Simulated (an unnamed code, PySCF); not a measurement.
# What revPBE and PBE0 cost for C3H2FN3

C3H2FN3 (SMILES Fc1cnnnc1) has 9 atoms, and is taken here as neutral and with spin multiplicity 1. An NMR calculation at the PBE0/def2-SVPD level (159 basis functions) took 14 s in PySCF, on 1 thread of an Arm Neoverse V1.

Neighbour distances include: C–F 1.33 Å, N–N 1.29 Å, C–N 1.32 Å, C–C 1.39 Å. NMR calculations with field gradients, run with PySCF 2.14.0 (with in-house routines). Settings: density fitting.

| Method | Basis | Mean C shielding (ppm) | Mean H shielding (ppm) | HOMO–LUMO gap (eV) | Wall time | Hardware | Notes |
| --- | --- | --- | --- | --- | --- | --- | --- |
| revPBE | pcSseg-1 (129 functions) | 32.6 | 22.37 | 3.25 | 16 s | 1 thread, Arm Neoverse N1 | continuum solvent, water; also a triplet excitation |
| PBE0 | def2-SVPD (159 functions) | 51.4 | 22.63 | 5.32 | 14 s | 1 thread, Arm Neoverse V1 |  |

No cost ratio is given, since the runs differ in hardware and settings.

Another geometry was used too. Neighbour distances include: C–F 1.33 Å, N–N 1.29 Å, C–N 1.32 to 1.33 Å, C–C 1.39 Å. Single point, run with the unnamed code. Settings: def2-SVP (108 functions); no search from other starts. r²SCAN-D4 result: energy −379.04504 hartree.

The r²SCAN-D4/def2-SVP run was launched with `dft run input.yaml --threads 2 --pin off --max-ram 4350MiB --events-out events.jsonl --progress --plain --runs-dir runs`.

Times are wall-clock times, each measured once on a shared host, where other jobs can slow it. Results belong to these settings; their convergence is not shown here.
